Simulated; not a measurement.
Timings for Al2N2H6Cl2: HF and r²SCAN

Al2N2H6Cl2 has 12 atoms, and is taken here as neutral and with spin multiplicity 1. A run at the r²SCAN-D4/def2-SVP level (130 basis functions) needed 3.6 s, on 2 threads of an Arm Neoverse V2.

Neighbour distances include: Al–Cl 2.02 to 2.05 Å, Al–Al 2.73 Å, Al–N 1.80 to 2.06 Å, Al–H 1.53 to 1.61 Å. Single points, computed with an electronic-structure code. Each one ran with 2 threads of an Arm Neoverse V2.

Method     Basis                     Energy (hartree)  HOMO–LUMO gap (eV)  Wall time  Notes
r²SCAN-D4  def2-SVP (130 functions)  −1517.92295       5.09                3.6 s      no search from other starts
HF         STO-3G (52 functions)     −1498.44055       –                   0.26 s

No ratio is drawn from the two times, since the runs differ in settings.

The r²SCAN-D4/def2-SVP run was launched with:
    dft run input.yaml --threads 2 --pin off --max-ram 6090MiB --events-out events.jsonl --progress --plain --runs-dir runs

Times are wall-clock times, each measured once on a shared host, where other jobs can slow it. The program was a development build of December 2026, and later builds may differ in speed. Unless noted, its times include a search for a lower state from other starts. The results hold for the settings shown, and need not be converged.
